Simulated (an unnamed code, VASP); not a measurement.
# The cost of calculations on LaAgO2

The system is a crystal of composition LaAgO2. A run at the G₀W₀@r²SCAN level (4 atoms, 4×4×4 k mesh) took 33 min in VASP, with 1 MPI rank on an AMD EPYC (Zen 5).

Cell: 4 atoms, space group R-3m, edges of 5.633 Å, angles of 38.7°, 15.72 Å³ per atom. Single points, run with VASP 6.6.1. Settings: a 4×4×4 k mesh; no spin polarisation.

| Method | Basis | Gap (eV) | Pressure (GPa) | Largest force (eV/Å) | Wall time | Hardware | Notes |
| --- | --- | --- | --- | --- | --- | --- | --- |
| PBE | PAW (Ag, La, O), 600 eV | 1.58 | 1.8 | 0.085 | 1.7 min | 1 MPI rank, AMD EPYC (Zen 3) | also forces and stress |
| r²SCAN | PAW (Ag, La, O), 660 eV | 2.04 | −0.4 | 0.032 | 9.4 min | 1 MPI rank, AMD EPYC (Zen 3) | also forces, stress and fields on a grid |
| HF | PAW (Ag, La, O), 520 eV | 11.10 | 8.2 | 0.064 | 87 min | 1 MPI rank, Intel Xeon 6975P-C (Granite Rapids) | also forces, stress and fields on a grid |
| HSE06 | PAW (Ag, La, O), 520 eV | 2.99 | −0.4 | 0.165 | 87 min | 1 MPI rank, AMD EPYC 9R14 (Zen 4) | also forces and stress |
| G₀W₀@r²SCAN | PAW (Ag_GW, La_GW, O_GW), 500 eV | 2.71 | – | – | 33 min | 1 MPI rank, AMD EPYC (Zen 5) | 181 bands; screening to 60 eV; PRECFOCK = Fast |

No ratio to PBE is drawn for r²SCAN, HSE06 or G₀W₀@r²SCAN, since the runs differ in hardware or settings. The 2.71 eV of G₀W₀@r²SCAN is a quasiparticle gap; its starting point has 2.04 eV. The times of r²SCAN, HF and HSE06 include a first step with PBE, which took 1.9 min, 25 s and 43 s. Of the 33 min for G₀W₀@r²SCAN, the GW step itself took 22 min.

Starting cell: 4 atoms, space group R-3m, edges of 6.564 Å, angles of 34°, 19.74 Å³ per atom. Relaxations of cell and atoms, run with the unnamed code. Settings: an 8×8×8 k mesh; no spin polarisation. Each run used 2 threads of an Arm Neoverse V1.

| Method | Basis | Relaxed volume (Å³/atom) | Gap (eV) | Notes |
| --- | --- | --- | --- | --- |
| LDA | PAW, 420 eV | 18.41 | 2.86 | also fields on a grid |
| r²SCAN | PAW, 500 eV | 19.44 | 3.31 |  |

Each step of the G₀W₀@r²SCAN run was launched with `mpirun -np 1 vasp_std > vasp.out`.

Each time is the wall time of a single run on a shared host, where other jobs can slow it. Gaps are read on the k mesh, which can miss the band edges. Results belong to these settings; their convergence is not shown here.
